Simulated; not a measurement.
# PdAuCl3 at 2 levels of theory: results, times and hardware

The system is a crystal of composition PdAuCl3. A relaxation of cell and atoms at the r²SCAN+rVV10 level (10 atoms, 4×4×4 k mesh) took 71 s, on 4 threads of an Arm Neoverse V1.

Starting cell: 10 atoms, space group R-3c, edges of 6.798 Å, angles of 56.3°, 20.30 Å³ per atom. Relaxation of cell and atoms, computed with an electronic-structure code. Settings: plane waves to 500 eV with PAW; a 4×4×4 k mesh; no spin polarisation. r²SCAN+rVV10 took 71 s on 4 threads of an Arm Neoverse V1. Result: relaxed volume 20.67 Å³/atom, no gap.

Starting cell: 10 atoms, space group R3c, edges of 7.195 Å, angles of 58.7°, 25.57 Å³ per atom. Relaxation of cell and atoms, run with an electronic-structure code. Settings: plane waves to 420 eV with PAW; a 4×4×4 k mesh; no spin polarisation. PBEsol took 74 s on 4 threads of an Arm Neoverse V1. Result: relaxed volume 20.30 Å³/atom, no gap.

The r²SCAN+rVV10 run was launched with `dft run input.yaml --threads 4 --pin off --max-ram 4608MiB --backend cpu --events-out ev --progress --plain --runs-dir out`.

Each time is the wall time of a single run on a host shared with other jobs, which makes it rough. The program was a development build of December 2026, and later builds may differ in speed. Results belong to these settings; their convergence is not shown here.
